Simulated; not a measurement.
# C3H11NSn at 2 levels of theory: results, times and hardware

C3H11NSn has 16 atoms, and is taken here with a charge of +1 and with spin multiplicity 2. A run at the RPA@HF/def2-TZVPD level (303 basis functions) finished in 42 s, on 4 threads of an Arm Neoverse V1.

Neighbour distances include: Sn–N 2.03 Å, C–N 1.46 Å, C–C 1.52 Å, Sn–H 1.70 to 1.72 Å. Single points, run with an electronic-structure code. Each run used 4 threads of an Arm Neoverse V1.

| Method | Basis | Energy (hartree) | Correlation energy (hartree) | Wall time | Notes |
| --- | --- | --- | --- | --- | --- |
| PBE0-D4 | STO-3G (58 functions) | −6138.21799 | – | 1.6 s | unrestricted |
| RPA@HF | def2-TZVPD (303 functions) | −388.77710 | −1.19905 | 42 s | 8 frozen orbitals; restricted open-shell; core potential |

No ratio is drawn from the two times, since the runs differ in settings.

The RPA@HF/def2-TZVPD run was launched with `dft run in.yaml --threads 4 --pin off --events-out ev --progress --plain --max-ram 11315MiB`.

Times are wall-clock times, each measured once on a host shared with other jobs, which makes it rough. The program was a development build of December 2026, and later builds may differ in speed. Unless noted, its times include a search for a lower state from other starts. The results hold for the settings shown, and need not be converged.
